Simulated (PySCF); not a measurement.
# C2H13BN2Si2 at 2 levels of theory: results, times and hardware

C2H13BN2Si2 (SMILES CN(C)BN([SiH3])[SiH3]) has 20 atoms, and is taken here as neutral and with spin multiplicity 1. A run at the B3LYP/def2-SVP level (171 basis functions) needed 8.6 s in PySCF, on 1 thread of an Intel Xeon 6975P-C (Granite Rapids).

Neighbour distances include: Si–N 1.74 Å, C–N 1.44 to 1.45 Å, B–N 1.39 to 1.45 Å, Si–H 1.46 to 1.47 Å. NMR calculation, run with PySCF 2.14.0 (with in-house routines). Settings: pcSseg-1 (198 functions); density fitting; continuum solvent, tetrahydrofuran. WP04 took 22 s on 1 thread of an Intel Xeon 6975P-C (Granite Rapids). Result: mean C shielding 132.6 ppm, mean H shielding 28.57 ppm, HOMO–LUMO gap 6.64 eV.

The geometry is the same as above. Single point, run with PySCF 2.14.0 (with in-house routines). Settings: def2-SVP (171 functions); density fitting; continuum solvent, tetrahydrofuran. B3LYP took 8.6 s on 1 thread of an Intel Xeon 6975P-C (Granite Rapids). Result: energy −797.16714 hartree, HOMO–LUMO gap 6.88 eV, dipole 2.22 D.

Times are wall-clock times, each measured once on a host shared with other jobs, which makes it rough. Results belong to these settings; their convergence is not shown here.
